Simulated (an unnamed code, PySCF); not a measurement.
# C6H8: results and run times by method

C6H8 (SMILES C=C1CCC1=C) has 14 atoms, and is taken here as neutral and with spin multiplicity 1. A run at the CCSD(T)/def2-TZVPP level (298 basis functions) took 20 min in the unnamed code, on 4 threads of an Arm Neoverse V1.

Neighbour distances: C–C 1.33 to 1.55 Å, C–H 1.08 to 1.09 Å. Single points, computed with the unnamed code. Each run used 4 threads of an Arm Neoverse V1.

| Method | Basis | Energy (hartree) | Correlation energy (hartree) | HOMO–LUMO gap (eV) | Dipole (D) | Wall time | Notes |
| --- | --- | --- | --- | --- | --- | --- | --- |
| LDA | def2-TZVPP (298 functions) | −231.27445 | – | 3.53 | – | 1.9 s |  |
| revPBE-D4 | def2-TZVPP (298 functions) | −233.43680 | – | 3.59 | – | 3.1 s |  |
| B97M-V | def2-TZVPP (298 functions) | −233.47688 | – | 3.94 | – | 13 s |  |
| r²SCAN-D4 | def2-TZVPP (298 functions) | −233.32122 | – | 3.89 | 0.55 | 7.0 s | also forces |
| HSE06-D4 | def2-TZVPP (298 functions) | −233.17144 | – | 4.70 | – | 4.7 s |  |
| PBE0-D4 | def2-TZVPP (298 functions) | −233.18617 | – | 5.47 | – | 4.1 s |  |
| r²SCANh-D4 | def2-TZVPP (298 functions) | −233.31166 | – | 4.60 | – | 7.0 s |  |
| B2PLYP | def2-TZVPP (298 functions) | −233.24553 | – | – | – | 9.5 s | 6 frozen orbitals |
| MP2 | def2-QZVPP (582 functions) | −232.91896 | −1.03235 | – | – | 46 s | 6 frozen orbitals |
| RPA@PBE | def2-TZVPP (298 functions) | −233.41880 | −1.59779 | – | – | 8.5 s | 6 frozen orbitals |
| CCSD(T) | def2-TZVPP (298 functions) | −232.94178 | −1.06519 | – | – | 20 min | 6 frozen orbitals |

On like hardware and at like settings, B2PLYP/def2-TZVPP took about 5.1 times as long as LDA/def2-TZVPP, RPA@PBE/def2-TZVPP about 4.6 times and CCSD(T)/def2-TZVPP about 630 times. No ratio to LDA/def2-TZVPP is drawn for r²SCAN-D4/def2-TZVPP or MP2/def2-QZVPP, since the runs differ in settings.

Another geometry was used too. Neighbour distances: C–C 1.32 to 1.54 Å, C–H 1.08 to 1.09 Å. No bond of normal length joins C6H7 and H, which come within 1.62 Å. The geometry need not be a minimum. Single points, run with PySCF 2.14.0. Settings: 6-31G* (100 functions).

| Method | Energy (hartree) | Correlation energy (hartree) | HOMO–LUMO gap (eV) | Dipole (D) | Notes |
| --- | --- | --- | --- | --- | --- |
| PBE | −232.98111 | – | 3.72 | 0.79 |  |
| r²SCAN | −233.14613 | – | 4.02 | 0.82 |  |
| PBE0 | −233.01134 | – | 5.69 | 0.75 |  |
| B2PLYP | −233.00873 | – | – | – | 6 frozen orbitals |
| CCSD(T) | −232.55682 | −0.85519 | – | – | 6 frozen orbitals |

The CCSD(T)/def2-TZVPP run was launched with `dft run in.yaml --threads 4 --pin off --events-out ev --progress --plain --max-ram 10444MiB`.

Times are wall-clock times, each measured once on a shared host, where other jobs can slow it. The unnamed code was a development build of December 2026, and later builds may differ in speed. Unless noted, its times include a search for a lower state from other starts. Results belong to these settings; their convergence is not shown here.
